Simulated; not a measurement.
# B2HOCl at 6 levels of theory: results, times and hardware

B2HOCl (SMILES ClB1BO1) has 5 atoms, and is taken here as neutral and with spin multiplicity 1. A run at the CCSD(T)/def2-TZVPP level (149 basis functions) took 45 s, on 2 threads of an AMD EPYC. Every run below took under a minute.

Neighbour distances: B–Cl 1.72 Å, B–O 1.38 to 1.39 Å, B–B 1.56 Å, B–H 1.18 Å. Single points, computed with an electronic-structure code. Settings: def2-TZVPP (149 functions). Hardware for each run: 2 threads of an AMD EPYC.

| Method | Energy (hartree) | Correlation energy (hartree) | HOMO–LUMO gap (eV) | Wall time | Notes |
| --- | --- | --- | --- | --- | --- |
| PBE-D4 | −585.49536 | – | – | 6.0 s |  |
| r²SCAN-D4 | −585.73990 | – | – | 9.6 s |  |
| B3LYP-D4 | −585.86737 | – | – | 7.1 s |  |
| PBE0-D4 | −585.53964 | – | 5.98 | 8.0 s |  |
| ωB97M-V | −585.78046 | – | – | 15 s |  |
| CCSD(T) | −585.08561 | −0.65460 | – | 45 s | 8 frozen orbitals |

With matching settings and hardware, ωB97M-V took about 1.6 times as long as r²SCAN-D4, and CCSD(T) about 4.7 times. No ratio to r²SCAN-D4 is drawn for PBE0-D4, because of possibly different loads on the hosts.

The CCSD(T) run was launched with `dft run in.yaml --threads 2 --pin off --events-out ev --progress --plain --max-ram 4352MiB`.

Times are wall-clock times, each measured once on a shared host, where other jobs can slow it. The program was a development build of December 2026, and later builds may differ in speed. Unless noted, its times include a search for a lower state from other starts. Results belong to these settings; their convergence is not shown here.
